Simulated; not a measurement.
# The cost of calculations on BSi2PH8

BSi2PH8 (SMILES B[SiH]=[SiH2].P) has 12 atoms, and is taken here as neutral and with spin multiplicity 1. A run at the r²SCAN-D4/def2-SVP level (108 basis functions) needed 0.88 s, on 2 threads of an Intel Xeon 6975P-C (Granite Rapids). Every run below took under ten seconds.

Neighbour distances include: Si–Si 2.22 Å, B–Si 1.89 Å, P–H 1.39 Å, Si–H 1.47 to 1.48 Å. No bond of normal length joins BSi2H5 and PH3, which come within 3.29 Å. Single points, computed with an electronic-structure code. Each run used 2 threads of an Intel Xeon 6975P-C (Granite Rapids).

| Method | Basis | Energy (hartree) | HOMO–LUMO gap (eV) | Wall time | Notes |
| --- | --- | --- | --- | --- | --- |
| r²SCAN-D4 | def2-SVP (108 functions) | −949.47048 | 1.89 | 0.88 s | no search from other starts |
| HF | STO-3G (40 functions) | −936.97367 | – | 0.12 s |  |

No ratio is drawn from the two times, since the runs differ in settings.

The r²SCAN-D4/def2-SVP run was launched with `dft run input.yaml --threads 2 --pin off --max-ram 4350MiB --events-out events.jsonl --progress --plain --runs-dir runs`.

Each time is the wall time of a single run on a shared host, where other jobs can slow it. The program was a development build of December 2026, and later builds may differ in speed. Unless noted, its times include a search for a lower state from other starts. Results belong to these settings; their convergence is not shown here.
